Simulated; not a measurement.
Be7O7 at 9 levels of theory: results, times and hardware

Be7O7 has 14 atoms, and is taken here as neutral and with spin multiplicity 1. A run at the RPA@PBE/def2-TZVP level (350 basis functions) took 22 s, on 4 threads of an Arm Neoverse V1, building on an earlier run. Every run below took under a minute.

Neighbour distances: Be–O 1.44 to 1.72 Å, Be–Be 2.11 to 2.27 Å. Single points, computed with an electronic-structure code. Settings: no search from other starts. Hardware for each run: 4 threads of an Arm Neoverse V1.

Method      Basis                      Energy (hartree)  Correlation energy (hartree)  HOMO–LUMO gap (eV)  Dipole (D)  Wall time  Notes
BLYP-D4     def2-TZVP (350 functions)  −630.88040        –                             3.61                –           6.5 s      started from an earlier run
PBE-D4      def2-TZVP (350 functions)  −630.17065        –                             3.71                4.78        7.5 s      started from an earlier run; also forces
r²SCAN-D4   def2-TZVP (350 functions)  −630.62800        –                             4.51                –           12 s       started from an earlier run
HF          STO-3G (70 functions)      −619.10728        –                             12.29               –           0.80 s
PBE0-D4     def2-TZVP (350 functions)  −630.19133        –                             6.00                –           12 s       started from an earlier run
r²SCAN0-D4  def2-TZVP (350 functions)  −630.54093        –                             6.54                –           17 s       started from an earlier run
ωB97M-V     def2-TZVP (350 functions)  −630.78811        –                             9.67                –           30 s       started from an earlier run
MP2         def2-TZVP (350 functions)  −629.75939        −2.11816                      –                   –           15 s       7 frozen orbitals; started from an earlier run
RPA@PBE     def2-TZVP (350 functions)  −630.77483        −3.25760                      –                   –           22 s       7 frozen orbitals; started from an earlier run

No ratio to PBE-D4/def2-TZVP is drawn for the higher levels, since the runs differ in settings.

The RPA@PBE/def2-TZVP run was launched with:
    dft run in.yaml --threads 4 --pin off --events-out ev --progress --plain --max-ram 4787MiB

Times are wall-clock times, each measured once on a shared host, where other jobs can slow it. The times of the program are those of a development build of December 2026. Results belong to these settings; their convergence is not shown here.
